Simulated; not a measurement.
# CaGa2: results and run times by method

The system is a crystal of composition CaGa2. A relaxation of cell and atoms at the r²SCAN level (6 atoms, 7×7×7 k mesh) finished in 43 s, on 2 threads of an Intel Xeon 6975P-C (Granite Rapids), building on an earlier run. Every run below took under a minute.

Starting cell: 6 atoms, space group Fd-3m, edges of 5.839 Å, angles of 60°, 23.46 Å³ per atom. Relaxation of cell and atoms, run with an electronic-structure code. Further output: DOS, Bader charges, populations and fields on a grid. Settings: plane waves to 500 eV with PAW; a 7×7×7 k mesh; no spin polarisation; started from an earlier run. r²SCAN took 43 s on 2 threads of an Intel Xeon 6975P-C (Granite Rapids). Result: relaxed volume 20.37 Å³/atom, no gap.

Starting cell: 6 atoms, space group Fd-3m, edges of 5.642 Å, angles of 60°, 21.16 Å³ per atom. Relaxation of cell and atoms, computed with an electronic-structure code. Settings: plane waves to 420 eV with PAW; an 8×8×8 k mesh; no spin polarisation. PBE took 14 s on 1 thread of an Intel Xeon 6975P-C (Granite Rapids). Result: relaxed volume 21.09 Å³/atom, no gap.

The r²SCAN run was launched with `dft run input.yaml --threads 2 --pin off --max-ram 3584MiB --backend cpu --events-out ev --progress --plain --runs-dir out`.

Each time is the wall time of a single run on a shared host, where other jobs can slow it. The times of the program are those of a development build of December 2026. The results hold for the settings shown, and need not be converged.
